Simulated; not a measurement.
# Timings for C6H13N: PBE, CCSD(T) and more

C6H13N has 20 atoms, and is taken here with a charge of +1 and with spin multiplicity 2. A run at the CCSD(T)/def2-TZVPP level (399 basis functions) took 5.0 min, on one NVIDIA H100 GPU and 2 threads of an AMD EPYC 7R13 (Zen 3). Every run below took under ten minutes.

Neighbour distances: C–N 1.45 Å, C–C 1.52 to 1.53 Å, N–H 1.01 Å, C–H 1.09 to 1.10 Å. Single points, run with an electronic-structure code. Settings: unrestricted. Each one ran with one NVIDIA H100 GPU and 2 threads of an AMD EPYC 7R13 (Zen 3).

| Method | Basis | Energy (hartree) | Correlation energy (hartree) | Wall time | Notes |
| --- | --- | --- | --- | --- | --- |
| PBE-D4 | def2-TZVPP (399 functions) | −290.63424 | – | 6.5 s |  |
| r²SCAN-D4 | def2-TZVPP (399 functions) | −290.84427 | – | 7.0 s |  |
| B3LYP-D4 | def2-TZVPP (399 functions) | −291.04711 | – | 7.0 s |  |
| PBE0-D4 | def2-TZVPP (399 functions) | −290.67667 | – | 6.5 s |  |
| ωB97M-V | def2-TZVPP (399 functions) | −290.85791 | – | 7.0 s |  |
| B2PLYP | def2-TZVPP (399 functions) | −290.73739 | – | 8.0 s | 7 frozen orbitals |
| MP2 | def2-QZVPP (789 functions) | −290.34272 | −1.27131 | 17 s | 7 frozen orbitals |
| CCSD(T) | def2-TZVPP (399 functions) | −290.38045 | −1.32220 | 5.0 min | 7 frozen orbitals |

No ratio to PBE-D4/def2-TZVPP is drawn for the higher levels, because of different settings or searches for a lower state.

The CCSD(T)/def2-TZVPP run was launched with `dft run in.yaml --threads 2 --pin off --events-out ev --progress --plain --max-ram 32768MiB --backend cuda --devices 0, --max-vram 18GiB`.

Times are wall-clock times, each measured once on a shared host, where other jobs can slow it. Other jobs may have used the GPU too. The times of the program are those of a development build of December 2026. Unless noted, its times include a search for a lower state from other starts. The results hold for the settings shown, and need not be converged.
